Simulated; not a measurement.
# What HF and r²SCAN cost for BPNH7O

BPNH7O (SMILES N[PH2+][BH2-]O) has 11 atoms, and is taken here as neutral and with spin multiplicity 1. A run at the r²SCAN-D4/def2-SVP level (95 basis functions) took 1.4 s, on 2 threads of an Arm Neoverse V2.

Neighbour distances include: P–N 1.69 Å, B–P 2.00 Å, B–O 1.46 Å, P–H 1.38 to 1.40 Å. Single points, run with an electronic-structure code. Hardware for each run: 2 threads of an Arm Neoverse V2.

| Method | Basis | Energy (hartree) | Wall time | Notes |
| --- | --- | --- | --- | --- |
| r²SCAN-D4 | def2-SVP (95 functions) | −500.05267 | 1.4 s | no search from other starts |
| HF | STO-3G (31 functions) | −492.92082 | 0.10 s |  |

No ratio is drawn from the two times, since the runs differ in settings.

The r²SCAN-D4/def2-SVP run was launched with `dft run input.yaml --threads 2 --pin off --max-ram 4350MiB --events-out events.jsonl --progress --plain --runs-dir runs`.

Each time is the wall time of a single run on a host shared with other jobs, which makes it rough. The program was a development build of December 2026, and later builds may differ in speed. Unless noted, its times include a search for a lower state from other starts. Results belong to these settings; their convergence is not shown here.
